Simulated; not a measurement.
# C4H6Cl2 at 3 levels of theory: results, times and hardware

C4H6Cl2 (SMILES ClC1(Cl)CCC1) has 12 atoms, and is taken here as neutral and with spin multiplicity 1. A run at the CCSD(T)/def2-SVP level (122 basis functions) finished in 19 s, on 2 threads of an Intel Xeon at 2.5 GHz (Skylake/Cascade Lake). Every run below took under a minute.

Neighbour distances: C–Cl 1.78 to 1.79 Å, C–C 1.53 to 1.54 Å, C–H 1.10 Å. Single points, computed with an electronic-structure code. Each one ran with 2 threads of an Intel Xeon at 2.5 GHz (Skylake/Cascade Lake).
- MP2 (def2-TZVPP, 292 functions; 14 frozen orbitals): 26 s; energy −1075.06977 hartree, correlation energy −1.05758 hartree
- CCSD(T) (def2-SVP, 122 functions; 14 frozen orbitals): 19 s; energy −1074.44101 hartree, correlation energy −0.91645 hartree

No cost ratio is given, since the runs differ in settings.

Another geometry was used too. Neighbour distances: C–Cl 1.78 Å, C–C 1.53 to 1.54 Å, C–H 1.09 Å. Single point, computed with an electronic-structure code. Settings: def2-SVP (122 functions); no search from other starts. r²SCAN-D4 took 4.8 s on 2 threads of an Intel Xeon at 2.5 GHz (Skylake/Cascade Lake). Result: energy −1075.85428 hartree, HOMO–LUMO gap 7.03 eV.

The CCSD(T)/def2-SVP run was launched with `dft run input.yaml --threads 2 --pin off --max-ram 5220MiB --events-out events.jsonl --progress --plain --runs-dir runs`.

Times are wall-clock times, each measured once on a host shared with other jobs, which makes it rough. The program was a development build of December 2026, and later builds may differ in speed. Unless noted, its times include a search for a lower state from other starts. Results belong to these settings; their convergence is not shown here.
